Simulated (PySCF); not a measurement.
# Timings for C4H5FO: KT2, PBE0 and more

C4H5FO (SMILES FC1C=COC1) has 11 atoms, and is taken here as neutral and with spin multiplicity 1. An NMR calculation at the PBE0/pcSseg-1 level (127 basis functions) finished in 9.7 s in PySCF, on 1 thread of an Intel Xeon Platinum 8488C (Sapphire Rapids).

Neighbour distances: C–F 1.39 Å, C–O 1.35 to 1.43 Å, C–C 1.33 to 1.54 Å, C–H 1.07 to 1.10 Å. NMR calculations with field gradients, run with PySCF 2.14.0 (with in-house routines). Settings: density fitting. Each one ran with 1 thread of an Intel Xeon Platinum 8488C (Sapphire Rapids).
- KT2 (pcSseg-1, 127 functions; continuum solvent, dichloromethane; also a triplet excitation): 9.7 s; mean C shielding 78.9 ppm, mean H shielding 25.92 ppm, HOMO–LUMO gap 4.96 eV
- B97-2 (def2-SVP, 109 functions): 5.4 s; mean C shielding 92.0 ppm, mean H shielding 26.72 ppm, HOMO–LUMO gap 6.85 eV
- PBE0 (pcSseg-1, 127 functions): 9.7 s; mean C shielding 75.9 ppm, mean H shielding 26.21 ppm, HOMO–LUMO gap 7.11 eV

No ratio to KT2/pcSseg-1 is drawn for B97-2/def2-SVP or PBE0/pcSseg-1, since the runs differ in settings.

Times are wall-clock times, each measured once on a host shared with other jobs, which makes it rough. The results hold for the settings shown, and need not be converged.
